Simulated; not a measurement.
# The cost of calculations on Si3ClF

Si3ClF (SMILES F[Si]1=[Si]=[Si]1Cl) has 5 atoms, and is taken here as neutral and with spin multiplicity 3, which need not be its ground state. A run at the PBE0/def2-TZVPD level (215 basis functions) took 4.6 min, on 1 thread of an AMD EPYC (Zen 3). Every run below took under five minutes.

Neighbour distances: Si–Cl 2.09 Å, Si–Si 2.15 to 2.36 Å, Si–F 1.64 Å. Single point, run with an electronic-structure code. Settings: def2-TZVPD (215 functions); unrestricted. PBE0 took 4.6 min on 1 thread of an AMD EPYC (Zen 3). Result: energy −1427.95486 hartree.

Another geometry was used too. Neighbour distances: Si–Cl 2.06 Å, Si–Si 2.12 to 2.32 Å, Si–F 1.62 Å. Single point, computed with an electronic-structure code. Settings: def2-SVP (86 functions); unrestricted; no search from other starts. r²SCAN-D4 took 21 s on 1 thread of an AMD EPYC (Zen 3). Result: energy −1427.82784 hartree.

The PBE0/def2-TZVPD run was launched with `dft run input.yaml --threads 1 --pin off --max-ram 2610MiB --events-out events.jsonl --progress --plain --runs-dir runs`.

Each time is the wall time of a single run on a host shared with other jobs, which makes it rough. The program was a development build of December 2026, and later builds may differ in speed. Unless noted, its times include a search for a lower state from other starts. Results belong to these settings; their convergence is not shown here.
